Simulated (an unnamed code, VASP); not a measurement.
# What PBE cost for FeCu

The system is a crystal of composition FeCu.

Starting cell: 2 atoms, space group Pm-3m, edges of 2.885 Å, angles of 90°, 12.00 Å³ per atom. Relaxations of cell and atoms, computed with the unnamed code. Further output: populations. Settings: a 20×20×20 k mesh; spin-polarised. Each run used 1 thread of an Arm Neoverse V2.
- PBE (plane waves to 420 eV with PAW): 78 s; relaxed volume 12.10 Å³/atom, no gap, net moment 2.70 μB
- r²SCAN (plane waves to 500 eV with PAW): 3.1 min; relaxed volume 11.98 Å³/atom, no gap, net moment 2.95 μB

No ratio is drawn from the two times, since the runs differ in settings.

Another cell: 2 atoms, space group Pm-3m, edges of 2.889 Å, angles of 90°, 12.06 Å³ per atom. Single point with populations and fields on a grid, run with VASP 6.6.1. Settings: plane waves to 520 eV with PAW (Cu, Fe); a 6×6×6 k mesh; spin-polarised. PBE0 result: no gap, pressure 7.4 GPa, net moment 3.16 μB.

Each step of the PBE0 run was launched with `mpirun -np 4 vasp_std > vasp.out`.

Times are wall-clock times, each measured once on a host shared with other jobs, which makes it rough. The times of the unnamed code are those of a development build of December 2026. With spin, its times can include a search for a lower state. Some runs may not have reached the lowest state. The results hold for the settings shown, and need not be converged.
